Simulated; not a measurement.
# The cost of calculations on AlH2F

The system is a crystal of composition AlH2F. A run at the r²SCAN level (4 atoms, 8×8×8 k mesh) needed 9.1 s, on 1 thread of an Intel Xeon Platinum 8259CL (Cascade Lake), building on an earlier run. Every run below took under a minute.

Cell: 4 atoms, space group Cmmm, edges of 5.483, 5.483 and 2.630 Å, angles of 90°, 90° and 140.9°, 12.46 Å³ per atom. Single points, computed with an electronic-structure code. Settings: an 8×8×8 k mesh; no spin polarisation. Each one ran with 1 thread of an Intel Xeon Platinum 8259CL (Cascade Lake).

| Method | Basis | Gap (eV) | Pressure (GPa) | Wall time | Notes |
| --- | --- | --- | --- | --- | --- |
| PBE | PAW, 420 eV | 2.93 | 0.0 | 57 s | also forces, stress, bands on a path, DOS, Bader charges, populations and fields on a grid |
| r²SCAN | PAW, 500 eV | 3.61 | – | 9.1 s | started from an earlier run; also analysis of states |

No cost ratio is given, since the runs differ in settings.

The r²SCAN run was launched with `dft run input.yaml --threads 1 --pin off --max-ram 2560MiB --backend cpu --events-out ev --progress --plain --runs-dir out`.

Times are wall-clock times, each measured once on a shared host, where other jobs can slow it. The times of the program are those of a development build of December 2026. Gaps are read on the k mesh, which can miss the band edges. The results hold for the settings shown, and need not be converged.
